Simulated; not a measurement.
# The cost of calculations on Ga2P2

Ga2P2 has 4 atoms, and is taken here as neutral and with spin multiplicity 5, which need not be its ground state. A run at the CCSD(T)/def2-TZVPP level (180 basis functions) needed 2.5 min, on 4 threads of an Arm Neoverse V2, building on an earlier run. Every run below took under five minutes.

Neighbour distances: Ga–P 2.49 Å, P–P 2.18 Å. Single points, run with an electronic-structure code. Settings: unrestricted; no search from other starts. Hardware for each run: 4 threads of an Arm Neoverse V2.

| Method | Basis | Energy (hartree) | Correlation energy (hartree) | Wall time | Notes |
| --- | --- | --- | --- | --- | --- |
| BLYP-D4 | def2-TZVP (170 functions) | −4532.52572 | – | 2.4 s | started from an earlier run |
| PBE-D4 | def2-TZVP (170 functions) | −4531.48433 | – | 2.1 s | started from an earlier run |
| r²SCAN-D4 | def2-TZVP (170 functions) | −4532.28570 | – | 7.5 s | started from an earlier run |
| HF | STO-3G (54 functions) | −4475.80804 | – | 1.9 s |  |
| HSE06-D4 | def2-TZVP (170 functions) | −4531.58698 | – | 5.0 s | started from an earlier run |
| PBE0-D4 | def2-TZVP (170 functions) | −4531.59947 | – | 7.5 s | started from an earlier run |
| MP2 | def2-TZVP (170 functions) | −4528.57775 | −0.65951 | 5.5 s | 28 frozen orbitals; started from an earlier run |
| CCSD(T) | def2-TZVPP (180 functions) | −4528.64376 | −0.72541 | 2.5 min | 28 frozen orbitals; started from an earlier run |

No ratio to PBE-D4/def2-TZVP is drawn for the higher levels, because of different settings or a start from an earlier run. ⟨S²⟩ of the unrestricted determinant reaches 6.80, against 6.00 for a pure spin state.

The CCSD(T)/def2-TZVPP run was launched with `dft run in.yaml --threads 4 --pin off --events-out ev --progress --plain --max-ram 4787MiB`.

Times are wall-clock times, each measured once on a shared host, where other jobs can slow it. The times of the program are those of a development build of December 2026. The results hold for the settings shown, and need not be converged.
